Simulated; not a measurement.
# GaSi2NH6 at 2 levels of theory: results, times and hardware

GaSi2NH6 has 10 atoms, and is taken here as neutral and with spin multiplicity 1. A run at the r²SCAN-D4/def2-SVP level (112 basis functions) took 4.8 s, on 2 threads of an Arm Neoverse N1. Every run below took under ten seconds.

Neighbour distances include: Ga–Si 2.56 Å, Ga–N 2.25 Å, Si–N 1.73 to 1.95 Å, Si–H 1.46 to 1.50 Å. Single points, run with an electronic-structure code. Each run used 2 threads of an Arm Neoverse N1.
- r²SCAN-D4 (def2-SVP, 112 functions; no search from other starts): 4.8 s; energy −2561.63916 hartree
- HF (STO-3G, 47 functions): 2.5 s; energy −2529.27551 hartree

No ratio is drawn from the two times, since the runs differ in settings.

The r²SCAN-D4/def2-SVP run was launched with `dft run input.yaml --threads 2 --pin off --max-ram 4350MiB --events-out events.jsonl --progress --plain --runs-dir runs`.

Each time is the wall time of a single run on a shared host, where other jobs can slow it. The program was a development build of December 2026, and later builds may differ in speed. Unless noted, its times include a search for a lower state from other starts. The results hold for the settings shown, and need not be converged.
